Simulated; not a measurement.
# The cost of calculations on C8H7O

C8H7O (SMILES CC#Cc1cc[o+]cc1) has 16 atoms, and is taken here with a charge of +1 and with spin multiplicity 1. A run at the r²SCAN-D4/def2-SVP level (161 basis functions) took 2.5 s, on 4 threads of an Arm Neoverse V1. Every run below took under ten seconds.

Neighbour distances: C–O 1.32 Å, C–C 1.21 to 1.42 Å, C–H 1.08 to 1.09 Å. Single points, computed with an electronic-structure code. Each one ran with 4 threads of an Arm Neoverse V1.

| Method | Basis | Energy (hartree) | Wall time | Notes |
| --- | --- | --- | --- | --- |
| r²SCAN-D4 | def2-SVP (161 functions) | −383.45348 | 2.5 s | no search from other starts |
| HF | STO-3G (52 functions) | −376.88878 | 0.24 s |  |

No ratio is drawn from the two times, since the runs differ in settings.

The r²SCAN-D4/def2-SVP run was launched with `dft run input.yaml --threads 4 --pin off --max-ram 7830MiB --events-out events.jsonl --progress --plain --runs-dir runs`.

Each time is the wall time of a single run on a host shared with other jobs, which makes it rough. The times of the program are those of a development build of December 2026. Unless noted, its times include a search for a lower state from other starts. Results belong to these settings; their convergence is not shown here.
